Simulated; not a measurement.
# C6H12Al2N2S2 at 3 levels of theory: results, times and hardware

C6H12Al2N2S2 has 24 atoms, and is taken here with a charge of +1 and with spin multiplicity 2. A run at the PBE0-D4/def2-TZVP level (468 basis functions) needed 11 s, on one NVIDIA H100 GPU and 2 threads of an AMD EPYC 7R13 (Zen 3). Every run below took under a minute.

Neighbour distances include: Al–Al 2.97 Å, C–S 1.57 Å, Al–N 2.00 Å, Al–C 1.96 Å. Single points, computed with an electronic-structure code. Settings: def2-TZVP (468 functions); unrestricted; no search from other starts; density fitting. Each one ran with one NVIDIA H100 GPU and 2 threads of an AMD EPYC 7R13 (Zen 3).
- PBE-D4 (started from an earlier run): 11 s; energy −1625.63551 hartree
- B97M-V (started from an earlier run): 12 s; energy −1626.33821 hartree
- PBE0-D4: 11 s; energy −1625.74059 hartree

No ratio to PBE-D4 is drawn for B97M-V or PBE0-D4, because of different settings or a start from an earlier run.

The PBE0-D4 run was launched with `dft run in.yaml --threads 2 --pin off --events-out ev --progress --plain --max-ram 32768MiB --backend cuda --devices 0, --max-vram 18GiB`.

Each time is the wall time of a single run on a shared host, where other jobs can slow it. Other jobs may have used the GPU too. The program was a development build of December 2026, and later builds may differ in speed. Results belong to these settings; their convergence is not shown here.
